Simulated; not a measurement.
# What PBE and HSE06 cost for Mo18CuS36

The system is a supercell of composition Mo18CuS36 with a charge of −1 per cell. A run at the HSE06 level (55 atoms, 1×1×1 shifted k mesh) needed 37 s, on one NVIDIA H100 GPU and 2 threads of an AMD EPYC 7R13 (Zen 3), building on an earlier run.

Cell: 55 atoms, edges of 9.367, 9.367 and 12.083 Å, angles of 90°, 90° and 120°, 16.69 Å³ per atom. Single points with forces, run with an electronic-structure code. Settings: a 1×1×1 shifted k mesh; no spin polarisation. Hardware for each run: one NVIDIA H100 GPU and 2 threads of an AMD EPYC 7R13 (Zen 3).
- PBE (plane waves to 550 eV with PAW (an earlier set)): 7.6 s; gap 0.23 eV, largest force 0.027 eV/Å
- r²SCAN (plane waves to 500 eV with PAW (an earlier set)): 9.7 s; gap 0.23 eV, largest force 0.238 eV/Å
- HSE06 (plane waves to 420 eV with PAW (an earlier set); started from an earlier run; also populations and analysis of states): 37 s; largest force 0.597 eV/Å

No ratio to PBE is drawn for r²SCAN or HSE06, since the runs differ in settings. At one k point in this cell, the results of HSE06 may be off.

Times are wall-clock times, each measured once on a shared host, where other jobs can slow it. Other jobs may have used the GPU too. The times of the program are those of a development build of December 2026. Gaps lie between the cell's highest filled and lowest empty level on the k mesh. The 1×1×1 mesh is coarse, and a denser one would cost more. Results belong to these settings; their convergence is not shown here.
